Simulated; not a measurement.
# The cost of calculations on BGeSiH2O

BGeSiH2O (SMILES [BH2][Ge]#[Si][O-]) has 6 atoms, and is taken here with a charge of −1 and with spin multiplicity 1. A run at the r²SCAN-D4/def2-SVPD level (121 basis functions) finished in 0.99 s, on 2 threads of an Intel Xeon 6975P-C (Granite Rapids).

Neighbour distances: Ge–Si 2.20 Å, B–Ge 1.95 Å, Si–O 1.54 Å, B–H 1.21 Å. Single points, run with an electronic-structure code. Hardware for each run: 2 threads of an Intel Xeon 6975P-C (Granite Rapids).
- r²SCAN-D4 (def2-SVPD, 121 functions; no search from other starts): 0.99 s; energy −2467.29852 hartree, HOMO–LUMO gap 2.56 eV
- HF (STO-3G, 39 functions): 0.14 s; energy −2436.45443 hartree

No ratio is drawn from the two times, since the runs differ in settings.

The r²SCAN-D4/def2-SVPD run was launched with `dft run input.yaml --threads 2 --pin off --max-ram 4350MiB --events-out events.jsonl --progress --plain --runs-dir runs`.

Each time is the wall time of a single run on a host shared with other jobs, which makes it rough. The times of the program are those of a development build of December 2026. Unless noted, its times include a search for a lower state from other starts. Results belong to these settings; their convergence is not shown here.
